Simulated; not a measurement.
# C2H4BN at 11 levels of theory: results, times and hardware

C2H4BN (SMILES CC1=NB1) has 8 atoms, and is taken here as neutral and with spin multiplicity 1. A run at the CCSD(T)/def2-TZVPP level (180 basis functions) took 25 s, on 2 threads of an AMD EPYC 7B13 (Zen 3).

Neighbour distances include: C–N 1.31 Å, C–C 1.47 Å, B–N 1.43 Å, B–C 1.45 Å. Single points, run with an electronic-structure code. Each run used 2 threads of an AMD EPYC 7B13 (Zen 3).

| Method | Basis | Energy (hartree) | Correlation energy (hartree) | HOMO–LUMO gap (eV) | Dipole (D) | Wall time | Notes |
| --- | --- | --- | --- | --- | --- | --- | --- |
| LDA | def2-TZVPP (180 functions) | −156.77041 | – | 3.88 | – | 0.80 s |  |
| BLYP-D4 | def2-TZVPP (180 functions) | −158.18470 | – | 4.05 | – | 1.3 s |  |
| B97M-V | def2-TZVPP (180 functions) | −158.24535 | – | 4.76 | – | 5.5 s |  |
| r²SCAN-D4 | def2-TZVPP (180 functions) | −158.14070 | – | 4.50 | 2.35 | 2.9 s | also forces |
| HSE06-D4 | def2-TZVPP (180 functions) | −158.03504 | – | 5.79 | – | 1.9 s |  |
| LC-ωPBE | def2-TZVPP (180 functions) | −158.12312 | – | 11.88 | – | 1.7 s |  |
| PBE0-D4 | def2-TZVPP (180 functions) | −158.04466 | – | 6.59 | – | 1.7 s |  |
| PBE-QIDH | def2-TZVPP (180 functions) | −158.01327 | – | – | – | 3.1 s | 4 frozen orbitals |
| MP2 | def2-QZVPP (348 functions) | −157.87814 | −0.64619 | – | – | 11 s | 4 frozen orbitals |
| RPA@PBE | def2-TZVPP (180 functions) | −158.18362 | −0.99403 | – | – | 3.0 s | 4 frozen orbitals |
| CCSD(T) | def2-TZVPP (180 functions) | −157.88541 | −0.66070 | – | – | 25 s | 4 frozen orbitals |

On like hardware and at like settings, PBE-QIDH/def2-TZVPP took about 2.4 times as long as BLYP-D4/def2-TZVPP, RPA@PBE/def2-TZVPP about 2.3 times and CCSD(T)/def2-TZVPP about 19 times. No ratio to BLYP-D4/def2-TZVPP is drawn for r²SCAN-D4/def2-TZVPP or MP2/def2-QZVPP, since the runs differ in settings.

The CCSD(T)/def2-TZVPP run was launched with `dft run in.yaml --threads 2 --pin off --events-out ev --progress --plain --max-ram 4352MiB`.

Each time is the wall time of a single run on a host shared with other jobs, which makes it rough. The program was a development build of December 2026, and later builds may differ in speed. Unless noted, its times include a search for a lower state from other starts. The results hold for the settings shown, and need not be converged.
